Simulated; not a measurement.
# CH2LiO at 6 levels of theory: results, times and hardware

CH2LiO has 5 atoms, and is taken here with a charge of +1 and with spin multiplicity 1. A run at the CCSD(T)/def2-TZVPP level (109 basis functions) needed 3.0 s, on 2 threads of an Arm Neoverse V2. Every run below took under ten seconds.

Neighbour distances: C–O 1.28 Å, Li–C 2.09 Å, O–H 0.98 Å, C–H 1.11 Å. Single points, run with an electronic-structure code. Settings: def2-TZVPP (109 functions). Hardware for each run: 2 threads of an Arm Neoverse V2.

| Method | Energy (hartree) | Correlation energy (hartree) | HOMO–LUMO gap (eV) | Wall time | Notes |
| --- | --- | --- | --- | --- | --- |
| PBE-D4 | −121.65948 | – | – | 0.70 s |  |
| r²SCAN-D4 | −121.74558 | – | – | 1.4 s |  |
| B3LYP-D4 | −121.82607 | – | – | 0.90 s |  |
| PBE0-D4 | −121.66562 | – | 5.75 | 0.75 s |  |
| ωB97M-V | −121.76958 | – | – | 2.8 s |  |
| CCSD(T) | −121.58876 | −0.44796 | – | 3.0 s | 2 frozen orbitals |

On like hardware and at like settings, ωB97M-V took about 2.0 times as long as r²SCAN-D4, and CCSD(T) about 2.1 times. No ratio to r²SCAN-D4 is drawn for B3LYP-D4 or PBE0-D4, because of a very short run.

The CCSD(T) run was launched with `dft run in.yaml --threads 2 --pin off --events-out ev --progress --plain --max-ram 4352MiB`.

Each time is the wall time of a single run on a shared host, where other jobs can slow it. The times of the program are those of a development build of December 2026. Unless noted, its times include a search for a lower state from other starts. The results hold for the settings shown, and need not be converged.
